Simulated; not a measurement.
AlSi5 at 8 levels of theory: results, times and hardware

AlSi5 has 6 atoms, and is taken here as neutral and with spin multiplicity 2. A run at the CCSD(T)/def2-TZVP level (222 basis functions) took 6.5 min, on 4 threads of an AMD EPYC 9B14, building on an earlier run. Every run below took under ten minutes.

Neighbour distances: Si–Si 2.26 to 2.36 Å, Al–Si 2.42 to 2.54 Å. Single points, computed with an electronic-structure code. Settings: def2-TZVP (222 functions); unrestricted; no search from other starts; started from an earlier run. Each run used 4 threads of an AMD EPYC 9B14.

Method      Energy (hartree)  Correlation energy (hartree)  Dipole (D)  Wall time  Notes
PBE-D4      −1689.03557       –                             0.74        3.6 s      also forces
r²SCAN-D4   −1689.71177       –                             –           9.0 s
B3LYP-D4    −1689.97130       –                             –           7.5 s
PBE0-D4     −1689.16053       –                             –           8.0 s
r²SCAN0-D4  −1689.67326       –                             –           28 s
B2PLYP      −1689.13192       –                             –           12 s       30 frozen orbitals
RPA@PBE     −1687.43952       −1.04767                      –           6.0 s      30 frozen orbitals
CCSD(T)     −1687.16750       −0.69043                      –           6.5 min    30 frozen orbitals

No ratio to PBE-D4 is drawn for the higher levels, since the runs differ in settings. ⟨S²⟩ of the unrestricted determinant reaches 1.27, against 0.75 for a pure spin state. The T1 diagnostic reaches 0.057, so coupled cluster is less dependable here than usual.

The CCSD(T) run was launched with:
    dft run in.yaml --threads 4 --pin off --events-out ev --progress --plain --max-ram 4787MiB

Each time is the wall time of a single run on a host shared with other jobs, which makes it rough. The times of the program are those of a development build of December 2026. The results hold for the settings shown, and need not be converged.
